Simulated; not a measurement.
# The cost of calculations on B6C

The system is a crystal of composition B6C. A run at the r²SCAN level (14 atoms, 6×6×6 k mesh) finished in 19 s, on 1 thread of an Arm Neoverse V1.

Cell: 14 atoms, space group R-3m, edges of 4.900 Å, angles of 70.3°, 7.21 Å³ per atom. Single points with forces and stress, run with an electronic-structure code. Settings: a 6×6×6 k mesh; no spin polarisation. Hardware for each run: 1 thread of an Arm Neoverse V1.
- PBE (plane waves to 420 eV with PAW): 7.9 s; no gap, pressure 0.0 GPa, largest force 0.024 eV/Å
- r²SCAN (plane waves to 500 eV with PAW): 19 s; no gap, pressure −1.5 GPa, largest force 0.189 eV/Å

No cost ratio is given, since the runs differ in settings.

The r²SCAN run was launched with `dft run input.yaml --threads 1 --pin off --max-ram 2560MiB --backend cpu --events-out ev --progress --plain --runs-dir out`.

Times are wall-clock times, each measured once on a host shared with other jobs, which makes it rough. The times of the program are those of a development build of December 2026. Results belong to these settings; their convergence is not shown here.
